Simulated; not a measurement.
# CH5O3Y at 2 levels of theory: results, times and hardware

CH5O3Y has 10 atoms, and is taken here as neutral and with spin multiplicity 3, which need not be its ground state. A run at the r²SCAN-D4/def2-SVP level (112 basis functions) took 8.1 s, on 2 threads of an Arm Neoverse V2.

Neighbour distances include: Y–O 2.38 to 2.75 Å, C–O 1.26 Å, Y–H 2.64 Å, O–H 0.96 to 1.00 Å. Single points, computed with an electronic-structure code. Settings: unrestricted. Hardware for each run: 2 threads of an Arm Neoverse V2.
- r²SCAN-D4 (def2-SVP, 112 functions; no search from other starts; core potential): 8.1 s; energy −304.75798 hartree
- HF (STO-3G, 52 functions): 3.6 s; energy −3559.24780 hartree

No cost ratio is given, since the runs differ in settings.

The r²SCAN-D4/def2-SVP run was launched with `dft run input.yaml --threads 2 --pin off --max-ram 5220MiB --events-out events.jsonl --progress --plain --runs-dir runs`.

Times are wall-clock times, each measured once on a shared host, where other jobs can slow it. The program was a development build of December 2026, and later builds may differ in speed. Unless noted, its times include a search for a lower state from other starts. Results belong to these settings; their convergence is not shown here.
